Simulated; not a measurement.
# CH6Al: results and run times by method

CH6Al has 8 atoms, and is taken here as neutral and with spin multiplicity 2. A run at the CCSDT(Q)/cc-pVDZ level (62 basis functions) finished in 9.5 s, on one NVIDIA H100 GPU and 2 threads of an AMD EPYC 7R13 (Zen 3). Every run below took under a minute.

Neighbour distances: Al–H 1.59 Å, C–H 1.08 to 1.09 Å. No bond of normal length joins AlH2 and CH4, which come within 2.36 Å. The geometry need not be a minimum. Single points, run with an electronic-structure code. Settings: cc-pVDZ (62 functions).

| Method | Energy (hartree) | Correlation energy (hartree) | Dipole (D) | Wall time | Hardware | Notes |
| --- | --- | --- | --- | --- | --- | --- |
| BLYP | −283.98580 | – | – | 2.6 s | 1 thread, AMD EPYC 7R13 (Zen 3) | unrestricted |
| PBE | −283.81430 | – | – | 2.8 s | 1 thread, AMD EPYC 7R13 (Zen 3) | unrestricted |
| r²SCAN | −283.96667 | – | 0.24 | 6.0 s | 1 thread, AMD EPYC 7R13 (Zen 3) | unrestricted; also forces |
| HF | −283.16728 | – | – | 0.55 s | 1 thread, AMD EPYC 7R13 (Zen 3) | unrestricted |
| B3LYP | −284.05415 | – | – | 1.7 s | 1 thread, AMD EPYC 7R13 (Zen 3) | unrestricted |
| PBE0 | −283.85351 | – | 0.20 | 2.0 s | 1 thread, AMD EPYC 7R13 (Zen 3) | unrestricted; also forces |
| ωB97M-V | −283.95440 | – | 0.35 | 6.5 s | 1 thread, AMD EPYC 7R13 (Zen 3) | unrestricted; also forces |
| B2PLYP | −283.84223 | – | – | 2.1 s | 1 thread, AMD EPYC 7R13 (Zen 3) | 6 frozen orbitals; unrestricted |
| RPA@PBE | −283.59811 | −0.44782 | – | 3.8 s | 1 thread, AMD EPYC 7R13 (Zen 3) | 6 frozen orbitals; unrestricted |
| FIC-NEVPT4(SD)(9,9) | −283.43760 | – | – | 4.8 s | 1 × NVIDIA H100 + 2 threads, AMD EPYC 7R13 (Zen 3) | frozen core; restricted open-shell |
| CCSD(T) | −283.44195 | −0.27467 | – | 11 s | 1 thread, AMD EPYC 7R13 (Zen 3) | 6 frozen orbitals; unrestricted; also forces |
| CCSDT(Q) | −283.44311 | −0.27582 | – | 9.5 s | 1 × NVIDIA H100 + 2 threads, AMD EPYC 7R13 (Zen 3) | 6 frozen orbitals; unrestricted |

No ratio to PBE is drawn for the higher levels, because of different hardware or settings or searches for a lower state. CCSDT(Q) lies 1.16 millihartree below CCSD(T).

The CCSDT(Q) run was launched with `dft run in.yaml --threads 2 --pin off --events-out ev --progress --plain --max-ram 16896MiB --backend cuda --devices 0, --max-vram 18GiB`.

Times are wall-clock times, each measured once on a shared host, where other jobs can slow it. Other jobs may have used the GPU too. The times of the program are those of a development build of December 2026. Unless noted, its times include a search for a lower state from other starts. Results belong to these settings; their convergence is not shown here.
